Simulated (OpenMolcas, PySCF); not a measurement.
What PBE and CCSDT cost for NOCl

NOCl (SMILES O=NCl) has 3 atoms, and is taken here as neutral and with spin multiplicity 3, which need not be its ground state. A run at the CCSDT/STO-3G level (19 basis functions) needed 2.4 s in PySCF, on 1 thread of an Intel Xeon Platinum 8259CL (Cascade Lake).

Neighbour distances: N–Cl 1.79 Å, N–O 1.16 Å. Single points, run with PySCF 2.14.0. Settings: STO-3G (19 functions); unrestricted. Each one ran with 1 thread of an Intel Xeon Platinum 8259CL (Cascade Lake).

Method   Energy (hartree)  Correlation energy (hartree)  Dipole (D)  Wall time  Notes
PBE      −582.91894        –                             0.56        5.1 s
SVWN5    −580.74263        –                             0.56        2.7 s
r²SCAN   −583.20528        –                             0.55        7.5 s
B3LYP    −583.23280        –                             0.52        5.7 s
M06-2X   −583.26079        –                             0.54        7.8 s
PBE0     −582.99915        –                             0.56        5.4 s
B2PLYP   −582.91687        –                             –           6.0 s      7 frozen orbitals
MP2      −582.12516        −0.08485                      –           0.87 s     7 frozen orbitals
CISD     −582.14979        −0.10948                      –           1.1 s      7 frozen orbitals
CCSD(T)  −582.15698        −0.11667                      –           1.0 s      7 frozen orbitals
CCSDT    −582.15809        −0.11778                      –           2.4 s      7 frozen orbitals

On like hardware and at like settings, r²SCAN took about 1.5 times as long as PBE, PBE0 about 1.1 times and B2PLYP about 1.2 times. No ratio to PBE is drawn for some of the others, because of a very short run. CCSDT lies 1.11 millihartree below CCSD(T).

The geometry is the same as above. Single points, run with OpenMolcas 26.06. Settings: STO-3G (19 functions); unrestricted. Hardware for each run: 1 thread of an Intel Xeon 6975P-C (Granite Rapids).

Method  Energy (hartree)  Dipole (D)
PBE     −582.91894        0.56
r²SCAN  −583.20533        0.55
HF      −582.04031        0.74
B3LYP   −583.23280        0.52

The CCSDT run was launched with:
    OMP_NUM_THREADS=1 python run.py

Each time is the wall time of a single run on a host shared with other jobs, which makes it rough. The results hold for the settings shown, and need not be converged.
